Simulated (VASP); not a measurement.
# Timings for SmP: LDA, r²SCAN and more

The system is a crystal of composition SmP. A run at the r²SCAN level (2 atoms, 6×6×6 k mesh) finished in 6.6 min in VASP, with 1 MPI rank on an Intel Xeon Platinum 8375C (Ice Lake).

Cell: 2 atoms, space group Fm-3m, edges of 4.073 Å, angles of 60°, 23.89 Å³ per atom. Single points with populations, run with VASP 6.6.1. Settings: spin-polarised.
- LDA (plane waves to 600 eV with PAW (P, Sm); 10×10×10 mesh): 6.5 min with 1 MPI rank on an Intel Xeon Platinum 8488C (Sapphire Rapids); no gap, pressure −2.1 GPa, net moment 5.15 μB
- PBEsol (plane waves to 600 eV with PAW (P, Sm); 10×10×10 mesh): 5.0 min with 1 MPI rank on an Intel Xeon Platinum 8488C (Sapphire Rapids); no gap, pressure −2.7 GPa, net moment 0.02 μB
- r²SCAN (plane waves to 800 eV with PAW (P, Sm); 6×6×6 mesh; total moment held; also fields on a grid): 6.6 min with 1 MPI rank on an Intel Xeon Platinum 8375C (Ice Lake); pressure 3.7 GPa, net moment 4.89 μB

No ratio to LDA is drawn for r²SCAN, since the runs differ in hardware and settings. The time of r²SCAN includes a first step with PBE, which took 3.8 min.

Each step of the r²SCAN run was launched with `mpirun -np 1 vasp_std > vasp.out`.

Times are wall-clock times, each measured once on a shared host, where other jobs can slow it. Some runs may not have reached the lowest state. Results belong to these settings; their convergence is not shown here.
